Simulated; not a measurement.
# The cost of calculations on C2H7BGa

C2H7BGa has 11 atoms, and is taken here with a charge of +1 and with spin multiplicity 1. A run at the r²SCAN-D4/def2-SVP level (109 basis functions) needed 2.1 s, on 2 threads of an Arm Neoverse V2. Every run below took under ten seconds.

Neighbour distances include: Ga–C 2.24 Å, Ga–B 2.52 Å, C–C 1.49 Å, B–C 1.56 Å. Single points, run with an electronic-structure code. Each run used 2 threads of an Arm Neoverse V2.

| Method | Basis | Energy (hartree) | Wall time | Notes |
| --- | --- | --- | --- | --- |
| r²SCAN-D4 | def2-SVP (109 functions) | −2029.39502 | 2.1 s | no search from other starts |
| HF | STO-3G (40 functions) | −2003.87209 | 0.22 s |  |

No ratio is drawn from the two times, since the runs differ in settings.

The r²SCAN-D4/def2-SVP run was launched with `dft run input.yaml --threads 2 --pin off --max-ram 4350MiB --events-out events.jsonl --progress --plain --runs-dir runs`.

Times are wall-clock times, each measured once on a shared host, where other jobs can slow it. The times of the program are those of a development build of December 2026. Unless noted, its times include a search for a lower state from other starts. Results belong to these settings; their convergence is not shown here.
